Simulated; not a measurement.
# Timings for CH9BGeOSi: r²SCAN, CCSD(T) and more

CH9BGeOSi (SMILES [BH2][GeH]([SiH3])[O]C) has 14 atoms, and is taken here as neutral and with spin multiplicity 1. A run at the CCSD(T)/def2-SVP level (137 basis functions) needed 61 s, on 2 threads of an Intel Xeon at 2.5 GHz (Skylake/Cascade Lake).

Neighbour distances include: Ge–Si 2.43 Å, Ge–O 1.82 Å, B–Ge 2.04 Å, C–O 1.41 Å. Single points, computed with an electronic-structure code. Each run used 2 threads of an Intel Xeon at 2.5 GHz (Skylake/Cascade Lake).
- MP2 (def2-TZVPP, 309 functions; 17 frozen orbitals): 34 s; energy −2507.89193 hartree, correlation energy −0.89988 hartree
- CCSD(T) (def2-SVP, 137 functions; 17 frozen orbitals): 61 s; energy −2507.28665 hartree, correlation energy −0.82869 hartree

No ratio is drawn from the two times, since the runs differ in settings.

Another geometry was used too. Neighbour distances include: Ge–Si 2.37 Å, Ge–O 1.81 Å, B–Ge 2.00 Å, C–O 1.40 Å. Single point, computed with an electronic-structure code. Settings: def2-SVP (137 functions); no search from other starts. r²SCAN-D4 took 7.9 s on 2 threads of an Intel Xeon at 2.5 GHz (Skylake/Cascade Lake). Result: energy −2509.46795 hartree, HOMO–LUMO gap 2.73 eV.

The CCSD(T)/def2-SVP run was launched with `dft run input.yaml --threads 2 --pin off --max-ram 5220MiB --events-out events.jsonl --progress --plain --runs-dir runs`.

Each time is the wall time of a single run on a host shared with other jobs, which makes it rough. The program was a development build of December 2026, and later builds may differ in speed. Unless noted, its times include a search for a lower state from other starts. The results hold for the settings shown, and need not be converged.
